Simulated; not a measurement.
# CsBrF6 at 2 levels of theory: results, times and hardware

The system is a crystal of composition CsBrF6. A relaxation of cell and atoms at the r²SCAN+rVV10 level (8 atoms, 6×4×4 k mesh) needed 3.9 min, on 4 threads of an Arm Neoverse V1. Every run below took under five minutes.

Starting cell: 8 atoms, space group Amm2, edges of 4.034, 5.834 and 5.834 Å, angles of 87°, 90° and 90°, 17.14 Å³ per atom. Relaxation of cell and atoms, computed with an electronic-structure code. Settings: plane waves to 500 eV with PAW; a 6×4×4 k mesh; no spin polarisation. r²SCAN+rVV10 took 3.9 min on 4 threads of an Arm Neoverse V1. Result: relaxed volume 15.53 Å³/atom, gap 0.55 eV.

Starting cell: 8 atoms, space group Amm2, edges of 4.588, 5.868 and 5.868 Å, angles of 63.3°, 90° and 90°, 17.64 Å³ per atom. Relaxation of cell and atoms, run with an electronic-structure code. Settings: plane waves to 420 eV with PAW; a 4×4×4 k mesh; no spin polarisation. PBEsol took 4.4 min on 4 threads of an Arm Neoverse V1. Result: relaxed volume 17.14 Å³/atom, no gap.

The r²SCAN+rVV10 run was launched with `dft run input.yaml --threads 4 --pin off --max-ram 4608MiB --backend cpu --events-out ev --progress --plain --runs-dir out`.

Each time is the wall time of a single run on a host shared with other jobs, which makes it rough. The program was a development build of December 2026, and later builds may differ in speed. Gaps are read on the k mesh, which can miss the band edges. The results hold for the settings shown, and need not be converged.
